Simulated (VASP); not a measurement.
# The cost of calculations on MnC6

The system is a crystal of composition MnC6. A run at the r²SCAN level (7 atoms, 8×8×10 k mesh) took 14 min in VASP, with 1 MPI rank on an Intel Xeon (Emerald Rapids).

Cell: 7 atoms, space group Cmmm, edges of 5.398, 5.398 and 3.553 Å, angles of 90°, 90° and 123°, 12.40 Å³ per atom. Single points with forces and stress, run with VASP 6.6.1. Settings: an 8×8×10 k mesh.

| Method | Basis | Gap (eV) | Pressure (GPa) | Largest force (eV/Å) | Wall time | Hardware | Notes |
| --- | --- | --- | --- | --- | --- | --- | --- |
| PBE | PAW (C, Mn_pv), 520 eV | none | 0.2 | 0.137 | 9.2 min | 1 MPI rank, AMD EPYC (Zen 5) | spin-polarised; also populations |
| r²SCAN | PAW (C, Mn_pv), 660 eV | none | −3.3 | 0.188 | 14 min | 1 MPI rank, Intel Xeon (Emerald Rapids) | no spin polarisation |

No ratio is drawn from the two times, since the runs differ in hardware and settings. The time of r²SCAN includes a first step with PBE, which took 3.8 min.

Each step of the r²SCAN run was launched with `mpirun -np 1 vasp_std > vasp.out`.

Each time is the wall time of a single run on a host shared with other jobs, which makes it rough. The results hold for the settings shown, and need not be converged.
